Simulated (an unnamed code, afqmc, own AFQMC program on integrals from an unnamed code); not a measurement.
# The cost of calculations on GeSiH2

GeSiH2 has 4 atoms, and is taken here as neutral and with spin multiplicity 3, which need not be its ground state. A run at the CCSDT(Q)/cc-pVTZ level (105 basis functions) needed 20 s in the unnamed code, on one NVIDIA H100 GPU and 2 threads of an AMD EPYC 7R13 (Zen 3).

Neighbour distances: Ge–Si 2.17 Å, Ge–H 1.85 Å, Si–H 1.49 to 1.62 Å. Single points, run with the unnamed code. Settings: cc-pVTZ (105 functions); unrestricted.

| Method | Energy (hartree) | Correlation energy (hartree) | Wall time | Hardware | Notes |
| --- | --- | --- | --- | --- | --- |
| PBE | −2367.13526 | – | 4.2 s | 1 × NVIDIA H100 + 2 threads, AMD EPYC 7R13 (Zen 3) |  |
| r²SCAN | −2367.56102 | – | 7.5 s | 1 × NVIDIA H100 + 2 threads, AMD EPYC 7R13 (Zen 3) |  |
| HF | −2365.37386 | – | 11 s | 1 thread, AMD EPYC 7R13 (Zen 3) |  |
| B3LYP | −2367.66394 | – | 3.9 s | 1 × NVIDIA H100 + 2 threads, AMD EPYC 7R13 (Zen 3) |  |
| PBE0 | −2367.21196 | – | 4.2 s | 1 × NVIDIA H100 + 2 threads, AMD EPYC 7R13 (Zen 3) |  |
| ωB97M-V | −2367.44855 | – | 8.5 s | 1 × NVIDIA H100 + 2 threads, AMD EPYC 7R13 (Zen 3) |  |
| B2PLYP | −2367.05436 | – | 8.5 s | 1 × NVIDIA H100 + 2 threads, AMD EPYC 7R13 (Zen 3) | 19 frozen orbitals |
| RPA@PBE | −2365.73027 | −0.40100 | 7.5 s | 1 × NVIDIA H100 + 2 threads, AMD EPYC 7R13 (Zen 3) | 19 frozen orbitals |
| CCSD(T) | −2365.60494 | −0.23104 | 6.0 s | 1 × NVIDIA H100 + 2 threads, AMD EPYC 7R13 (Zen 3) | 19 frozen orbitals |
| CCSDT(Q) | −2365.60781 | −0.23391 | 20 s | 1 × NVIDIA H100 + 2 threads, AMD EPYC 7R13 (Zen 3) | 19 frozen orbitals |

No ratio to PBE is drawn for the higher levels, because of searches for a lower state. CCSDT(Q) lies 2.87 millihartree below CCSD(T). A busy host probably lengthened the runs of PBE and RPA@PBE.

The geometry is the same as above. Single point, computed with afqmc (an in-house AFQMC program). Settings: cc-pVDZ (55 functions); unrestricted; 10 correlated electrons; integrals made beforehand; AFQMC/CISD (phaseless, with the CISD trial state; statistical error 0.10 millihartree). Result: energy −2365.48295 hartree.

A busy host probably lengthened the run of AFQMC/CISD.

The CCSDT(Q)/cc-pVTZ run was launched with `dft run in.yaml --threads 2 --pin off --events-out ev --progress --plain --max-ram 16896MiB --backend cuda --devices 0, --max-vram 18GiB`.

Times are wall-clock times, each measured once on a host shared with other jobs, which makes it rough. Other jobs may have used the GPU too. The unnamed code was a development build of December 2026, and later builds may differ in speed. Unless noted, its times include a search for a lower state from other starts. The results hold for the settings shown, and need not be converged.
